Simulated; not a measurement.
How long does CCSD(T) take for C2H6BrFSi?

C2H6BrFSi (SMILES CC[SiH](F)Br) has 11 atoms, and is taken here as neutral and with spin multiplicity 1. A run at the CCSD(T)/def2-TZVPP level (267 basis functions) took 11 s, on one NVIDIA H100 GPU and 2 threads of an AMD EPYC 7R13 (Zen 3). Every run below took under a minute.

Neighbour distances include: Si–Br 2.21 Å, Si–F 1.60 Å, Si–C 1.85 Å, C–C 1.53 Å. Single points, run with an electronic-structure code.

Method     Basis                       Energy (hartree)  Correlation energy (hartree)  HOMO–LUMO gap (eV)  Dipole (D)  Wall time  Hardware                                            Notes
PBE-D4     def2-TZVPP (267 functions)  −3042.78711       –                             6.60                2.18        5.5 s      2 threads, AMD EPYC 7R13 (Zen 3)                    also forces
r²SCAN-D4  def2-TZVPP (267 functions)  −3043.40039       –                             7.34                2.25        8.6 s      2 threads, AMD EPYC 7R13 (Zen 3)                    also forces
B3LYP-D4   def2-TZVPP (267 functions)  −3043.59750       –                             8.30                2.24        11 s       2 threads, AMD EPYC 7R13 (Zen 3)                    also forces
PBE0-D4    def2-TZVPP (267 functions)  −3042.92241       –                             8.78                –           6.5 s      2 threads, AMD EPYC 7R13 (Zen 3)
ωB97M-V    def2-TZVPP (267 functions)  −3043.29356       –                             12.73               2.24        22 s       2 threads, AMD EPYC 7R13 (Zen 3)                    also forces
B2PLYP     def2-TZVPP (267 functions)  −3042.89680       –                             –                   –           11 s       2 threads, AMD EPYC 7R13 (Zen 3)                    17 frozen orbitals
MP2        def2-QZVPP (510 functions)  −3041.67622       −1.37095                      –                   –           12 s       1 × NVIDIA H100 + 2 threads, AMD EPYC 7R13 (Zen 3)  17 frozen orbitals
CCSD(T)    def2-TZVPP (267 functions)  −3041.30886       −1.07077                      –                   –           11 s       1 × NVIDIA H100 + 2 threads, AMD EPYC 7R13 (Zen 3)  17 frozen orbitals

On like hardware and at like settings, r²SCAN-D4/def2-TZVPP took about 1.5 times as long as PBE-D4/def2-TZVPP, and ωB97M-V/def2-TZVPP about 3.9 times. No ratio to PBE-D4/def2-TZVPP is drawn for some of the others, since the runs differ in hardware or settings.

Neighbour distances at the start include: Si–Br 2.23 Å, Si–F 1.64 Å, Si–C 1.87 Å, C–C 1.54 Å. Geometry optimisation, run with an electronic-structure code. Settings: def2-TZVP (214 functions). PBE0-D4 took 20 s on one NVIDIA H100 GPU and 2 threads of an AMD EPYC 7R13 (Zen 3). Result: energy −3042.92044 hartree, dipole 2.26 D.

The CCSD(T)/def2-TZVPP run was launched with:
    dft run in.yaml --threads 2 --pin off --events-out ev --progress --plain --max-ram 32768MiB --backend cuda --devices 0, --max-vram 18GiB

Times are wall-clock times, each measured once on a host shared with other jobs, which makes it rough. Other jobs may have used the GPU too. The times of the program are those of a development build of December 2026. Unless noted, its times include a search for a lower state from other starts. The results hold for the settings shown, and need not be converged.
